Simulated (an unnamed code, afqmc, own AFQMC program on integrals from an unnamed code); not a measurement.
What PBE and CCSDT(Q) cost for CHAlB

CHAlB has 4 atoms, and is taken here as neutral and with spin multiplicity 4, which need not be its ground state. A run at the CCSDT(Q)/cc-pVDZ level (51 basis functions) needed 43 s in the unnamed code, on 1 thread of an Intel Xeon at 2.6 GHz.

Neighbour distances: Al–C 1.88 Å, Al–B 2.27 Å, B–C 1.41 Å, C–H 1.08 Å. Single points, computed with the unnamed code. Settings: unrestricted.

Method    Basis                       Energy (hartree)  Correlation energy (hartree)  Wall time  Hardware                         Notes
PBE       cc-pVDZ (51 functions)      −305.55422        –                             3.4 s      1 thread, Intel Xeon at 2.6 GHz
revPBE    cc-pVDZ (51 functions)      −305.71948        –                             3.4 s      1 thread, Intel Xeon at 2.6 GHz
r²SCAN    cc-pVDZ (51 functions)      −305.72306        –                             4.6 s      1 thread, Intel Xeon at 2.6 GHz
HF        cc-pVDZ (51 functions)      −304.88060        –                             0.93 s     1 thread, Intel Xeon at 2.6 GHz
B3LYP     cc-pVDZ (51 functions)      −305.79727        –                             1.9 s      1 thread, Intel Xeon at 2.6 GHz
PBE0      cc-pVDZ (51 functions)      −305.58495        –                             1.9 s      1 thread, Intel Xeon at 2.6 GHz
ωB97M-V   cc-pVDZ (51 functions)      −305.72598        –                             6.5 s      1 thread, Intel Xeon at 2.6 GHz
B2PLYP    cc-pVDZ (51 functions)      −305.58439        –                             4.5 s      1 thread, Intel Xeon at 2.6 GHz  7 frozen orbitals
MP2       STO-3G (20 functions)       −301.51327        −0.07740                      0.12 s     1 thread, Intel Xeon at 2.6 GHz  7 frozen orbitals; no search from other starts; scalar-relativistic
RPA@PBE   cc-pVDZ (51 functions)      −305.25787        −0.39949                      4.9 s      1 thread, Intel Xeon at 2.6 GHz  7 frozen orbitals
CCSD(T)   cc-pVDZ (51 functions)      −305.13782        −0.25722                      7.5 s      1 thread, Intel Xeon at 2.6 GHz  7 frozen orbitals
CCSD(T)   def2-TZVPP (118 functions)  −305.20731        −0.30359                      26 s       1 thread, Arm Neoverse V2        7 frozen orbitals
CCSDT(Q)  cc-pVDZ (51 functions)      −305.14068        −0.26008                      43 s       1 thread, Intel Xeon at 2.6 GHz  7 frozen orbitals

No ratio to PBE/cc-pVDZ is drawn for the higher levels, because of different hardware or settings or searches for a lower state. CCSDT(Q)/cc-pVDZ lies 2.86 millihartree below CCSD(T)/cc-pVDZ.

The geometry is the same as above. Single point, run with afqmc (an in-house AFQMC program). Settings: cc-pVDZ (51 functions); unrestricted; 11 correlated electrons; integrals made beforehand. AFQMC/HF (phaseless, with the HF trial state; statistical error 2.50 millihartree) result: energy −305.13632 hartree.

The CCSDT(Q)/cc-pVDZ run was launched with:
    dft run in.yaml --threads 1 --pin off --events-out ev --progress --plain --max-ram 2393MiB

Each time is the wall time of a single run on a host shared with other jobs, which makes it rough. The unnamed code was a development build of December 2026, and later builds may differ in speed. Unless noted, its times include a search for a lower state from other starts. The results hold for the settings shown, and need not be converged.
